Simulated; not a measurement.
# How long does r²SCAN take for AlGe2HCl?

AlGe2HCl has 5 atoms, and is taken here with a charge of +1 and with spin multiplicity 1. A run at the r²SCAN-D4/def2-SVP level (105 basis functions) finished in 7.2 s, on 1 thread of an Intel Xeon at 2.5 GHz (Skylake/Cascade Lake).

Neighbour distances: Ge–Ge 2.55 Å, Ge–Cl 2.32 Å, Al–Ge 2.58 to 2.59 Å, Al–H 1.56 Å. Single points, computed with an electronic-structure code. Hardware for each run: 1 thread of an Intel Xeon at 2.5 GHz (Skylake/Cascade Lake).

| Method | Basis | Energy (hartree) | HOMO–LUMO gap (eV) | Wall time | Notes |
| --- | --- | --- | --- | --- | --- |
| r²SCAN-D4 | def2-SVP (105 functions) | −4856.16526 | 0.71 | 7.2 s | no search from other starts |
| HF | STO-3G (55 functions) | −4797.50287 | – | 2.3 s |  |

No cost ratio is given, since the runs differ in settings.

The r²SCAN-D4/def2-SVP run was launched with `dft run input.yaml --threads 1 --pin off --max-ram 2610MiB --events-out events.jsonl --progress --plain --runs-dir runs`.

Each time is the wall time of a single run on a shared host, where other jobs can slow it. The times of the program are those of a development build of December 2026. Unless noted, its times include a search for a lower state from other starts. Results belong to these settings; their convergence is not shown here.
